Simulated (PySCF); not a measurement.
# The cost of calculations on C3H9Sm

C3H9Sm has 13 atoms, and is taken here with a charge of −1 and with spin multiplicity 1. A run at the B3LYP level (118 basis functions) needed 7.5 s in PySCF, on 2 threads of an Arm Neoverse V1, building on an earlier run. Every run below took under a minute.

Neighbour distances: Sm–C 2.72 Å, C–H 1.11 Å. Single points with forces, run with PySCF 2.14.0. Settings: Sm lcecp-0-SVP with ECP52, C def2-SVP, H def2-SVP (118 functions); density fitting; 6 f electrons in the core, outside the multiplicity; started from an earlier run. Each one ran with 2 threads of an Arm Neoverse V1.

| Method | Energy (hartree) | HOMO–LUMO gap (eV) | Wall time |
| --- | --- | --- | --- |
| B3LYP | −148.47327 | 3.19 | 7.5 s |
| ωB97X | −148.42634 | 7.39 | 10 s |

No cost ratio is given, because of a start from an earlier run.

The B3LYP run was launched with `OMP_NUM_THREADS=2 python run.py`.

Times are wall-clock times, each measured once on a shared host, where other jobs can slow it. Results belong to these settings; their convergence is not shown here.
